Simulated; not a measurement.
AlSiH2ClF at 3 levels of theory: results, times and hardware

AlSiH2ClF (SMILES F[SiH2][Al][Cl]) has 6 atoms, and is taken here as neutral and with spin multiplicity 2. A run at the CCSD(T)/def2-SVP level (78 basis functions) finished in 6.3 s, on 1 thread of an Intel Xeon 6975P-C (Granite Rapids). Every run below took under a minute.

Neighbour distances: Al–Cl 2.12 Å, Al–Si 2.50 Å, Si–F 1.64 Å, Si–H 1.50 Å. Single points, run with an electronic-structure code. Settings: unrestricted. Each one ran with 1 thread of an Intel Xeon 6975P-C (Granite Rapids).

Method   Basis                       Energy (hartree)  Correlation energy (hartree)  Dipole (D)  Wall time  Notes
PBE0     def2-TZVPD (190 functions)  −1092.84776       –                             2.44        11 s       also forces
MP2      def2-TZVPP (185 functions)  −1091.74076       −0.60665                      –           6.0 s      16 frozen orbitals
CCSD(T)  def2-SVP (78 functions)     −1091.15173       −0.49975                      –           6.3 s      16 frozen orbitals

No ratio to PBE0/def2-TZVPD is drawn for MP2/def2-TZVPP or CCSD(T)/def2-SVP, since the runs differ in settings.

The CCSD(T)/def2-SVP run was launched with:
    dft run input.yaml --threads 1 --pin off --max-ram 2610MiB --events-out events.jsonl --progress --plain --runs-dir runs

Times are wall-clock times, each measured once on a host shared with other jobs, which makes it rough. The program was a development build of December 2026, and later builds may differ in speed. Unless noted, its times include a search for a lower state from other starts. The results hold for the settings shown, and need not be converged.
